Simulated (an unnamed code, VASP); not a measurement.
# Sn3Te3: results and run times by method

The system is a slab of composition Sn3Te3. A run at the HSE06 level (6 atoms, 4×4×1 k mesh) took 2.0 min in the unnamed code, on 4 threads of an Intel Xeon at 2.3 GHz.

Cell: 6 atoms, edges of 4.447, 4.447 and 22.158 Å, angles of 90°. Single point, run with the unnamed code. Settings: plane waves to 420 eV with PAW (an earlier set); a 4×4×1 k mesh; no spin polarisation. HSE06 took 2.0 min on 4 threads of an Intel Xeon at 2.3 GHz. Result: gap 0.55 eV.

Another structure of this composition, at the start: 6 atoms, edges of 4.533, 6.411 and 18.533 Å, angles of 90°. Relaxation of the atoms, computed with VASP 6.6.1. Settings: plane waves to 450 eV with PAW (Sn_d, Te); a 6×4×1 k mesh; no spin polarisation. PBE result: no gap.

The HSE06 run was launched with `dft run input.yaml --threads 4 --pin off --max-ram 6144MiB --backend cpu --events-out ev --progress --plain --runs-dir out`.

Times are wall-clock times, each measured once on a shared host, where other jobs can slow it. The unnamed code was a development build of December 2026, and later builds may differ in speed. Gaps lie between the cell's highest filled and lowest empty level on the k mesh. The results hold for the settings shown, and need not be converged.
